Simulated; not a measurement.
The cost of calculations on CH4OSZn

CH4OSZn has 8 atoms, and is taken here as neutral and with spin multiplicity 1. A run at the r²SCAN-D4/def2-SVP level (97 basis functions) finished in 2.0 s, on 2 threads of an Arm Neoverse V1. Every run below took under ten seconds.

Neighbour distances: Zn–C 2.28 Å, C–S 1.67 Å, O–H 0.96 to 0.97 Å, C–H 1.08 to 1.09 Å. No bond of normal length joins CH2SZn and H2O, which come within 2.28 Å. Single points, computed with an electronic-structure code. Each run used 2 threads of an Arm Neoverse V1.

Method     Basis                    Energy (hartree)  Wall time  Notes
r²SCAN-D4  def2-SVP (97 functions)  −2292.70257       2.0 s      no search from other starts
HF         STO-3G (41 functions)    −2263.86236       1.3 s

No cost ratio is given, since the runs differ in settings.

The r²SCAN-D4/def2-SVP run was launched with:
    dft run input.yaml --threads 2 --pin off --max-ram 4350MiB --events-out events.jsonl --progress --plain --runs-dir runs

Times are wall-clock times, each measured once on a host shared with other jobs, which makes it rough. The times of the program are those of a development build of December 2026. Unless noted, its times include a search for a lower state from other starts. The results hold for the settings shown, and need not be converged.
